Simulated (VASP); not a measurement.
# How long does r²SCAN take for NaLaZr2O6?

The system is a crystal of composition NaLaZr2O6. A relaxation of cell and atoms at the r²SCAN level (10 atoms, 5×5×5 k mesh) needed 25 min in VASP, with 1 MPI rank on an Intel Xeon.

Starting cell: 10 atoms, space group Fm-3m, edges of 5.890 Å, angles of 60°, 14.45 Å³ per atom. Relaxations of cell and atoms, computed with VASP 6.6.1. Settings: no spin polarisation.
- LDA (plane waves to 600 eV with PAW (La, Na_pv, O, Zr_sv); 4×4×4 mesh): 5.4 min with 1 MPI rank on an Intel Xeon; relaxed volume 13.51 Å³/atom, gap 2.61 eV
- PBEsol-D3(BJ) (plane waves to 600 eV with PAW (La, Na_pv, O, Zr_sv); 6×6×6 mesh): 7.7 min with 1 MPI rank on an AMD EPYC (Zen 5); relaxed volume 13.60 Å³/atom, gap 2.74 eV
- r²SCAN (plane waves to 660 eV with PAW (La, Na_pv, O, Zr_sv); 5×5×5 mesh): 25 min with 1 MPI rank on an Intel Xeon; relaxed volume 13.97 Å³/atom, gap 3.15 eV

No ratio to LDA is drawn for r²SCAN, since the runs differ in settings. The time of r²SCAN includes a first relaxation with PBE, which took 4.6 min.

Each step of the r²SCAN run was launched with `mpirun -np 1 vasp_std > vasp.out`.

Each time is the wall time of a single run on a shared host, where other jobs can slow it. Gaps are read on the k mesh, which can miss the band edges. Results belong to these settings; their convergence is not shown here.
